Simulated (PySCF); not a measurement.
The cost of calculations on C5H8F3PS

C5H8F3PS (SMILES CC=CP(C)(=S)C(F)(F)F) has 18 atoms, and is taken here as neutral and with spin multiplicity 1. An NMR calculation at the PBE0/pcSseg-1 level (224 basis functions) finished in 87 s in PySCF, on 1 thread of an Arm Neoverse N1. Every run below took under five minutes.

Neighbour distances include: P–S 1.94 Å, C–P 1.80 to 1.89 Å, C–F 1.32 to 1.34 Å, C–C 1.34 to 1.49 Å. NMR calculations, computed with PySCF 2.14.0 (with in-house routines). Settings: pcSseg-1 (224 functions); density fitting. Each one ran with 1 thread of an Arm Neoverse N1.

Method  Mean C shielding (ppm)  Mean H shielding (ppm)  HOMO–LUMO gap (eV)  Wall time  Notes
KT2     94.5                    28.17                   3.82                1.7 min
PBE0    91.8                    28.20                   5.85                87 s       also field gradients

No cost ratio is given, since the runs differ in settings.

Times are wall-clock times, each measured once on a host shared with other jobs, which makes it rough. The results hold for the settings shown, and need not be converged.
